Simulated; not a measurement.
# BPN at 13 levels of theory: results, times and hardware

BPN has 3 atoms, and is taken here as neutral and with spin multiplicity 2. A run at the CCSD(T)/def2-QZVPP level (184 basis functions) took 4.1 min, on 4 threads of an Arm Neoverse V1.

Neighbour distances: B–P 1.84 Å, B–N 1.33 Å. Single points, run with an electronic-structure code.

| Method | Basis | Energy (hartree) | Correlation energy (hartree) | Dipole (D) | Wall time | Hardware | Notes |
| --- | --- | --- | --- | --- | --- | --- | --- |
| PBE | cc-pVDZ (46 functions) | −420.56927 | – | – | 19 s | 1 thread, Intel Xeon at 2.5 GHz | unrestricted |
| B97M-V | cc-pVDZ (46 functions) | −420.74351 | – | – | 31 s | 1 thread, Intel Xeon at 2.5 GHz | unrestricted |
| r²SCAN | cc-pVDZ (46 functions) | −420.75289 | – | 2.71 | 24 s | 1 thread, Intel Xeon at 2.5 GHz | unrestricted; also forces |
| HF | cc-pVDZ (46 functions) | −419.79096 | – | – | 18 s | 1 thread, Intel Xeon at 2.5 GHz | unrestricted |
| B3LYP | cc-pVDZ (46 functions) | −420.84366 | – | – | 15 s | 1 thread, Intel Xeon at 2.5 GHz | unrestricted |
| PBE0 | cc-pVDZ (46 functions) | −420.59287 | – | 2.81 | 16 s | 1 thread, Intel Xeon at 2.5 GHz | unrestricted; also forces |
| ωB97M-V | cc-pVDZ (46 functions) | −420.77480 | – | 3.03 | 42 s | 1 thread, Intel Xeon at 2.5 GHz | unrestricted; also forces |
| PBE-QIDH | cc-pVDZ (46 functions) | −420.45659 | – | – | 33 s | 1 thread, Intel Xeon at 2.5 GHz | 7 frozen orbitals; unrestricted |
| MP2 | cc-pVDZ (46 functions) | −420.04494 | −0.30919 | – | 18 s | 1 thread, Intel Xeon at 2.5 GHz | no frozen orbitals; restricted open-shell |
| RPA@PBE | cc-pVDZ (46 functions) | −420.26601 | −0.55664 | – | 25 s | 1 thread, Intel Xeon at 2.5 GHz | 7 frozen orbitals; unrestricted |
| SC-NEVPT2(5,6) | cc-pVDZ (46 functions) | −420.08201 | – | – | 35 s | 1 thread, Intel Xeon at 2.5 GHz | frozen core; restricted open-shell |
| CCSD(T) | def2-TZVPP (104 functions) | −420.21547 | −0.39860 | – | 46 s | 1 × NVIDIA H100 + 2 threads, AMD EPYC 7R13 (Zen 3) | 7 frozen orbitals; unrestricted |
| CCSD(T) | def2-QZVPP (184 functions) | −420.25068 | −0.42139 | – | 4.1 min | 4 threads, Arm Neoverse V1 | 7 frozen orbitals; unrestricted |
| CCSDT(Q) | cc-pVDZ (46 functions) | −420.12877 | −0.33781 | – | 4.5 min | 1 thread, Intel Xeon at 2.5 GHz | 7 frozen orbitals; unrestricted |

No ratio to PBE/cc-pVDZ is drawn for the higher levels, because of different hardware or settings or searches for a lower state. ⟨S²⟩ of the unrestricted determinant reaches 1.75, against 0.75 for a pure spin state. The T1 diagnostic reaches 0.089, so coupled cluster is less dependable here than usual. A busy host probably lengthened several of these runs.

The CCSD(T)/def2-QZVPP run was launched with `dft run in.yaml --threads 4 --pin off --events-out ev --progress --plain --max-ram 9574MiB`.

Times are wall-clock times, each measured once on a shared host, where other jobs can slow it. Other jobs may have used the GPU too. The program was a development build of December 2026, and later builds may differ in speed. Unless noted, its times include a search for a lower state from other starts. Results belong to these settings; their convergence is not shown here.
